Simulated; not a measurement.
# Ba8BeHf8O24 at 2 levels of theory: results, times and hardware

The system is a supercell of composition Ba8BeHf8O24 with a charge of +1 per cell. A run at the HSE06 level (41 atoms, 1×1×1 shifted k mesh) finished in 21 s, on one NVIDIA GB200 GPU and 8 threads of an Arm Neoverse V2. Every run below took under a minute.

Cell: 41 atoms, edges of 8.315 Å, angles of 90°, 14.02 Å³ per atom. Single point with forces, populations and analysis of states, run with an electronic-structure code. Settings: plane waves to 420 eV with PAW; a 1×1×1 shifted k mesh; spin-polarised; symmetry off. HSE06 took 21 s on one NVIDIA GB200 GPU and 8 threads of an Arm Neoverse V2. Result: gap 0.47 eV, largest force 0.314 eV/Å, net moment 1.00 μB.

At one k point in this cell, the results of HSE06 may be off.

Starting cell: 41 atoms, edges of 8.315 Å, angles of 90°, 14.02 Å³ per atom. Its atoms' positions may differ from those above. Relaxation of the atoms, computed with an electronic-structure code. Further output: populations. Settings: plane waves to 420 eV with PAW; a 1×1×1 shifted k mesh; spin-polarised; symmetry off. PBEsol took 18 s on one NVIDIA GB200 GPU and 8 threads of an Arm Neoverse V2. Result: gap 0.09 eV, net moment 1.00 μB.

The HSE06 run was launched with `dft run in.yaml --threads 8 --pin off --max-ram 118750MiB --runs-dir r --events-out ev --progress --plain --backend cuda --devices 0, --max-vram 170GiB`.

Each time is the wall time of a single run on a shared host, where other jobs can slow it. Other jobs may have used the GPU too. The program was a development build of December 2026, and later builds may differ in speed. With spin, its times can include a search for a lower state. Gaps lie between the cell's highest filled and lowest empty level on the k mesh. The 1×1×1 mesh is coarse, and a denser one would cost more. Results belong to these settings; their convergence is not shown here.
